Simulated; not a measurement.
# Timings for KF2: PBE, CCSD(T) and more

KF2 has 3 atoms, and is taken here with a charge of −1 and with spin multiplicity 1. A run at the CCSD(T)/def2-TZVPPD level (116 basis functions) needed 1.8 s, on 4 threads of an Arm Neoverse V2, building on an earlier run.

Neighbour distances: K–F 2.40 Å. Single points, computed with an electronic-structure code. Settings: no search from other starts; started from an earlier run. Each run used 4 threads of an Arm Neoverse V2.

| Method | Basis | Energy (hartree) | Correlation energy (hartree) | HOMO–LUMO gap (eV) | Wall time | Notes |
| --- | --- | --- | --- | --- | --- | --- |
| LDA | def2-TZVPD (116 functions) | −796.82816 | – | 3.44 | 0.35 s |  |
| PBE-D4 | def2-TZVPD (116 functions) | −799.43220 | – | 3.15 | 0.65 s | also forces |
| r²SCAN-D4 | def2-TZVPD (116 functions) | −799.71244 | – | 3.80 | 1.0 s |  |
| HF | def2-TZVPD (116 functions) | −798.21133 | – | 10.76 | 0.25 s |  |
| HSE06-D4 | def2-TZVPD (116 functions) | −799.45117 | – | 4.67 | 0.75 s |  |
| r²SCAN0-D4 | def2-TZVPD (116 functions) | −799.68118 | – | 5.72 | 1.1 s |  |
| ωB97M-V | def2-TZVPD (116 functions) | −799.76063 | – | 8.08 | 2.1 s |  |
| MP2 | def2-TZVPD (116 functions) | −798.93549 | −0.72412 | – | 0.35 s | 7 frozen orbitals |
| RPA@PBE | def2-TZVPD (116 functions) | −799.24374 | −1.06855 | – | 0.95 s | 7 frozen orbitals |
| CCSD(T) | def2-TZVPPD (116 functions) | −798.95797 | −0.74661 | – | 1.8 s | 7 frozen orbitals |

No ratio to PBE-D4/def2-TZVPD is drawn for the higher levels, since the runs differ in settings.

The CCSD(T)/def2-TZVPPD run was launched with `dft run in.yaml --threads 4 --pin off --events-out ev --progress --plain --max-ram 3916MiB`.

Times are wall-clock times, each measured once on a host shared with other jobs, which makes it rough. The times of the program are those of a development build of December 2026. Results belong to these settings; their convergence is not shown here.
